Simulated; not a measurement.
# How long does PBE0 take for InH2SCl3?

InH2SCl3 has 7 atoms, and is taken here as neutral and with spin multiplicity 3, which need not be its ground state. A run at the PBE0-D4/def2-TZVP level (210 basis functions) finished in 31 s, on 4 threads of an Arm Neoverse V1. Every run below took under five minutes.

Neighbour distances: In–Cl 2.35 to 2.36 Å, In–S 2.80 Å, S–H 1.36 Å. Single points, computed with an electronic-structure code. Settings: def2-TZVP (210 functions); unrestricted; no search from other starts; core potential. Hardware for each run: 4 threads of an Arm Neoverse V1.

| Method | Energy (hartree) | Wall time | Notes |
| --- | --- | --- | --- |
| PBE-D4 | −1969.47171 | 13 s | started from an earlier run |
| r²SCAN-D4 | −1970.14616 | 65 s | started from an earlier run |
| PBE0-D4 | −1969.58975 | 31 s |  |

No ratio to PBE-D4 is drawn for r²SCAN-D4 or PBE0-D4, because of different settings or a start from an earlier run.

The PBE0-D4 run was launched with `dft run in.yaml --threads 4 --pin off --events-out ev --progress --plain --max-ram 4787MiB`.

Each time is the wall time of a single run on a shared host, where other jobs can slow it. The program was a development build of December 2026, and later builds may differ in speed. Results belong to these settings; their convergence is not shown here.
